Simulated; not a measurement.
# Li2Rh2H at 2 levels of theory: results, times and hardware

The system is a crystal of composition Li2Rh2H. A run at the r²SCAN level (10 atoms, 12×12×2 k mesh) took 39 s, on 1 thread of an AMD EPYC 7R43 (Zen 3).

Cell: 10 atoms, space group P6_3/mmc, edges of 2.847, 2.847 and 17.035 Å, angles of 90°, 90° and 120°, 11.96 Å³ per atom. Single points with forces and stress, computed with an electronic-structure code. Settings: a 12×12×2 k mesh; no spin polarisation. Hardware for each run: 1 thread of an AMD EPYC 7R43 (Zen 3).

| Method | Basis | Gap (eV) | Pressure (GPa) | Largest force (eV/Å) | Wall time |
| --- | --- | --- | --- | --- | --- |
| PBE | PAW, 420 eV | none | 0.1 | 0.007 | 20 s |
| r²SCAN | PAW, 500 eV | none | −2.5 | 0.032 | 39 s |

No ratio is drawn from the two times, since the runs differ in settings.

The r²SCAN run was launched with `dft run input.yaml --threads 1 --pin off --max-ram 2560MiB --backend cpu --events-out ev --progress --plain --runs-dir out`.

Times are wall-clock times, each measured once on a host shared with other jobs, which makes it rough. The program was a development build of December 2026, and later builds may differ in speed. Results belong to these settings; their convergence is not shown here.
